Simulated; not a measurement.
# What PBE and MP2 cost for C3H6N3O3V

C3H6N3O3V has 16 atoms, and is taken here as neutral and with spin multiplicity 3, which need not be its ground state. A run at the MP2/def2-TZVP level (360 basis functions) finished in 21 s, on 4 threads of an Intel Xeon 6975P-C (Granite Rapids), building on an earlier run. Every run below took under five minutes.

Neighbour distances: V–O 2.17 Å, V–C 2.04 Å, C–N 1.18 Å, O–H 0.98 Å. Single points, computed with an electronic-structure code. Settings: unrestricted; no search from other starts; started from an earlier run. Each one ran with 4 threads of an Intel Xeon 6975P-C (Granite Rapids).

| Method | Basis | Energy (hartree) | Correlation energy (hartree) | Dipole (D) | Wall time | Notes |
| --- | --- | --- | --- | --- | --- | --- |
| PBE-D4 | def2-TZVP (360 functions) | −1451.33229 | – | 7.04 | 7.0 s | also forces |
| r²SCAN-D4 | def2-TZVP (360 functions) | −1451.82628 | – | – | 13 s |  |
| HF | def2-TZVP (360 functions) | −1448.20252 | – | – | 36 s |  |
| B3LYP-D4 | 6-31G (120 functions) | −1451.68684 | – | – | 4.2 s |  |
| PBE0-D4 | def2-TZVP (360 functions) | −1451.32906 | – | 7.17 | 36 s | also forces |
| ωB97X-V | def2-TZVP (360 functions) | −1451.80804 | – | – | 1.7 min |  |
| MP2 | def2-TZVP (360 functions) | −1450.31511 | −2.11257 | – | 21 s | 14 frozen orbitals |

No ratio to PBE-D4/def2-TZVP is drawn for the higher levels, because of different settings or a start from an earlier run. ⟨S²⟩ of the unrestricted determinant reaches 2.18, against 2.00 for a pure spin state.

The MP2/def2-TZVP run was launched with `dft run in.yaml --threads 4 --pin off --events-out ev --progress --plain --max-ram 9574MiB`.

Times are wall-clock times, each measured once on a host shared with other jobs, which makes it rough. The times of the program are those of a development build of December 2026. Results belong to these settings; their convergence is not shown here.
